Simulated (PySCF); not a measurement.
# How long does PBE0 take for C7H7ClSe?

C7H7ClSe (SMILES C[Se]c1ccc(Cl)cc1) has 16 atoms, and is taken here as neutral and with spin multiplicity 1. An NMR calculation at the PBE0/pcSseg-1 level (219 basis functions) finished in 35 s in PySCF, on 1 thread of an Arm Neoverse V2. Every run below took under a minute.

Neighbour distances: C–Se 1.90 to 1.93 Å, C–Cl 1.73 Å, C–C 1.39 to 1.40 Å, C–H 1.09 to 1.10 Å. NMR calculations, run with PySCF 2.14.0 (with in-house routines). Settings: pcSseg-1 (219 functions); density fitting. Hardware for each run: 1 thread of an Arm Neoverse V2.

| Method | Mean C shielding (ppm) | Mean H shielding (ppm) | HOMO–LUMO gap (eV) | Wall time | Notes |
| --- | --- | --- | --- | --- | --- |
| PBE0 | 65.1 | 26.03 | 5.42 | 35 s | continuum solvent, tetrahydrofuran |
| WP04 | 51.6 | 26.56 | 4.54 | 35 s | continuum solvent, chloroform |
| ωB97X-D | 64.3 | 26.16 | 8.86 | 49 s | continuum solvent, chloroform |

No ratio to PBE0 is drawn for WP04 or ωB97X-D, since the runs differ in settings.

Times are wall-clock times, each measured once on a shared host, where other jobs can slow it. The results hold for the settings shown, and need not be converged.
